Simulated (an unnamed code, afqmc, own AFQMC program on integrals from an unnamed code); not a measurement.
# Timings for CH3Si: PBE, CCSD(T) and more

CH3Si has 5 atoms, and is taken here as neutral and with spin multiplicity 4, which need not be its ground state. A run at the CCSD(T)/def2-QZVPP level (217 basis functions) took 4.7 s in the unnamed code, on one NVIDIA H100 GPU and 1 thread of an AMD EPYC 7R13 (Zen 3).

Neighbour distances: Si–C 1.89 Å, Si–H 1.49 Å. Single points, computed with the unnamed code. Settings: unrestricted.

| Method | Basis | Energy (hartree) | Correlation energy (hartree) | Wall time | Hardware | Notes |
| --- | --- | --- | --- | --- | --- | --- |
| PBE | cc-pVDZ (47 functions) | −328.96043 | – | 1.1 s | 1 thread, Arm Neoverse V1 |  |
| B97M-V | cc-pVDZ (47 functions) | −329.10167 | – | 4.5 s | 1 thread, Arm Neoverse V1 |  |
| r²SCAN | cc-pVDZ (47 functions) | −329.13174 | – | 2.4 s | 1 thread, Arm Neoverse V1 |  |
| HF | cc-pVDZ (47 functions) | −328.40056 | – | 0.30 s | 1 thread, Arm Neoverse V1 |  |
| B3LYP | cc-pVDZ (47 functions) | −329.19616 | – | 1.3 s | 1 thread, Arm Neoverse V1 |  |
| PBE0 | cc-pVDZ (47 functions) | −329.00373 | – | 1.3 s | 1 thread, Arm Neoverse V1 |  |
| ωB97M-V | cc-pVDZ (47 functions) | −329.12531 | – | 5.5 s | 1 thread, Arm Neoverse V1 |  |
| B2PLYP | cc-pVDZ (47 functions) | −329.00180 | – | 1.6 s | 1 thread, Arm Neoverse V1 | 6 frozen orbitals |
| MP2 | cc-pVDZ (47 functions) | −328.55955 | −0.15899 | 0.78 s | 1 thread, Arm Neoverse V1 | 6 frozen orbitals; also forces |
| RPA@PBE | cc-pVDZ (47 functions) | −328.72305 | −0.34549 | 1.3 s | 1 thread, Arm Neoverse V1 | 6 frozen orbitals |
| CCSD(T) | cc-pVDZ (47 functions) | −328.60370 | −0.20313 | 0.99 s | 1 thread, Arm Neoverse V1 | 6 frozen orbitals |
| CCSD(T) | def2-QZVPP (217 functions) | −328.69397 | −0.25857 | 4.7 s | 1 × NVIDIA H100 + 1 thread, AMD EPYC 7R13 (Zen 3) | 6 frozen orbitals |
| CCSDT(Q) | cc-pVDZ (47 functions) | −328.60491 | −0.20434 | 26 s | 1 thread, Arm Neoverse V1 | 6 frozen orbitals |

No ratio to PBE/cc-pVDZ is drawn for the higher levels, because of different hardware or settings or searches for a lower state. CCSDT(Q)/cc-pVDZ lies 1.21 millihartree below CCSD(T)/cc-pVDZ.

The geometry is the same as above. Single point, run with afqmc (an in-house AFQMC program). Settings: cc-pVDZ (47 functions); unrestricted; 11 correlated electrons; integrals made beforehand. AFQMC/CISD (phaseless, with the CISD trial state; statistical error 0.07 millihartree) result: energy −328.60472 hartree.

The CCSD(T)/def2-QZVPP run was launched with `dft run in.yaml --threads 1 --pin off --events-out ev --progress --plain --max-ram 24576MiB --backend cuda --devices 0, --max-vram 18GiB`.

Times are wall-clock times, each measured once on a shared host, where other jobs can slow it. Other jobs may have used the GPU too. The times of the unnamed code are those of a development build of December 2026. Unless noted, its times include a search for a lower state from other starts. Results belong to these settings; their convergence is not shown here.
